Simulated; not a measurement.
# GeCl5: results and run times by method

The system is a crystal of composition GeCl5. A run at the r²SCAN level (12 atoms, 6×6×4 k mesh) finished in 86 s, on 1 thread of an Arm Neoverse V2. Every run below took under five minutes.

Cell: 12 atoms, space group P6_3/mmc, edges of 7.783, 7.783 and 8.645 Å, angles of 90°, 90° and 120°, 37.79 Å³ per atom. Single points with forces and stress, run with an electronic-structure code. Settings: a 6×6×4 k mesh; no spin polarisation. Each run used 1 thread of an Arm Neoverse V2.

| Method | Basis | Gap (eV) | Pressure (GPa) | Largest force (eV/Å) | Wall time | Notes |
| --- | --- | --- | --- | --- | --- | --- |
| PBE | PAW, 420 eV | none | 0.0 | 0.002 | 2.7 min | also bands on a path, DOS and populations |
| r²SCAN | PAW, 500 eV | none | −1.1 | 0.348 | 86 s |  |

No ratio is drawn from the two times, since the runs differ in settings.

The r²SCAN run was launched with `dft run input.yaml --threads 1 --pin off --max-ram 2560MiB --backend cpu --events-out ev --progress --plain --runs-dir out`.

Times are wall-clock times, each measured once on a host shared with other jobs, which makes it rough. The times of the program are those of a development build of December 2026. Results belong to these settings; their convergence is not shown here.
